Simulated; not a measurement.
# TbOF at 2 levels of theory: results, times and hardware

The system is a crystal of composition TbOF. A run at the r²SCAN level (6 atoms, 7×7×6 k mesh) finished in 18 min, on 2 threads of an Arm Neoverse V1.

Cell: 6 atoms, space group C2/m, edges of 6.200, 6.200 and 4.344 Å, angles of 103.1°, 103.1° and 41.6°, 17.93 Å³ per atom. Single points with forces and stress, run with an electronic-structure code. Settings: a 7×7×6 k mesh. Hardware for each run: 2 threads of an Arm Neoverse V1.

| Method | Basis | Gap (eV) | Pressure (GPa) | Largest force (eV/Å) | Net moment (μB) | Wall time | Notes |
| --- | --- | --- | --- | --- | --- | --- | --- |
| PBE | PAW, 420 eV | none | 0.0 | 0.095 | – | 41 s | no spin polarisation |
| r²SCAN | PAW, 500 eV | 1.22 | −0.5 | – | 12.00 | 18 min | spin-polarised; also bands on a path and band characters |

No cost ratio is given, since the runs differ in settings.

The r²SCAN run was launched with `dft run input.yaml --threads 2 --pin off --max-ram 5632MiB --backend cpu --events-out ev --progress --plain --runs-dir out`.

Times are wall-clock times, each measured once on a shared host, where other jobs can slow it. The program was a development build of December 2026, and later builds may differ in speed. With spin, its times can include a search for a lower state. Gaps are read on the k mesh, which can miss the band edges. Some runs may not have reached the lowest state. The results hold for the settings shown, and need not be converged.
